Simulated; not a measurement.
# How long does r²SCAN take for AlBPHF?

AlBPHF (SMILES [F][AlH][B]=[P]) has 5 atoms, and is taken here as neutral and with spin multiplicity 2. A run at the r²SCAN-D4/def2-SVP level (69 basis functions) took 10 s, on 1 thread of an Intel Xeon at 2.5 GHz (Skylake/Cascade Lake).

Neighbour distances: Al–F 1.65 Å, B–P 1.71 Å, Al–B 2.02 Å, Al–H 1.55 Å. Single points, run with an electronic-structure code. Settings: unrestricted. Each run used 1 thread of an Intel Xeon at 2.5 GHz (Skylake/Cascade Lake).

| Method | Basis | Energy (hartree) | Wall time | Notes |
| --- | --- | --- | --- | --- |
| r²SCAN-D4 | def2-SVP (69 functions) | −708.66338 | 10 s | no search from other starts |
| HF | STO-3G (29 functions) | −698.86684 | 5.1 s |  |

No cost ratio is given, since the runs differ in settings. ⟨S²⟩ of the unrestricted determinant reaches 1.22, against 0.75 for a pure spin state. A busy host probably lengthened the run of HF/STO-3G.

The r²SCAN-D4/def2-SVP run was launched with `dft run input.yaml --threads 1 --pin off --max-ram 2610MiB --events-out events.jsonl --progress --plain --runs-dir runs`.

Each time is the wall time of a single run on a shared host, where other jobs can slow it. The times of the program are those of a development build of December 2026. Unless noted, its times include a search for a lower state from other starts. Results belong to these settings; their convergence is not shown here.
